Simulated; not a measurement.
# LiSi48C48 at 3 levels of theory: results, times and hardware

The system is a supercell of composition LiSi48C48 with a charge of −1 per cell. A run at the HSE06 level (97 atoms, 1×1×1 shifted k mesh) finished in 5.4 min, on 8 threads of an Intel Xeon Platinum 8375C (Ice Lake), building on an earlier run. Every run below took under ten minutes.

Cell: 97 atoms, edges of 10.718, 10.718 and 10.129 Å, angles of 90°, 90° and 120°, 10.39 Å³ per atom. Single points with forces, run with an electronic-structure code. Settings: spin-polarised; total moment held. Each run used 8 threads of an Intel Xeon Platinum 8375C (Ice Lake).
- PBE (plane waves to 420 eV with PAW (an earlier set); 2×2×2 shifted mesh; started from an earlier run; also populations, field gradients and analysis of states): 77 s; no gap, largest force 0.171 eV/Å, net moment 2.00 μB
- r²SCAN (plane waves to 500 eV with PAW (an earlier set); 1×1×1 shifted mesh): 43 s; no gap, largest force 0.053 eV/Å, net moment 2.00 μB
- HSE06 (plane waves to 420 eV with PAW (an earlier set); 1×1×1 shifted mesh; started from an earlier run; also populations, field gradients and analysis of states): 5.4 min; largest force 0.041 eV/Å

No ratio to PBE is drawn for r²SCAN or HSE06, since the runs differ in settings. At one k point in this cell, the results of HSE06 may be off.

The HSE06 run was launched with `dft run input.yaml --threads 8 --pin off --max-ram 19783MiB --backend cpu --events-out ev --progress --plain --runs-dir out`.

Each time is the wall time of a single run on a host shared with other jobs, which makes it rough. The program was a development build of December 2026, and later builds may differ in speed. With spin, its times can include a search for a lower state. The 1×1×1 mesh is coarse, and a denser one would cost more. The results hold for the settings shown, and need not be converged.
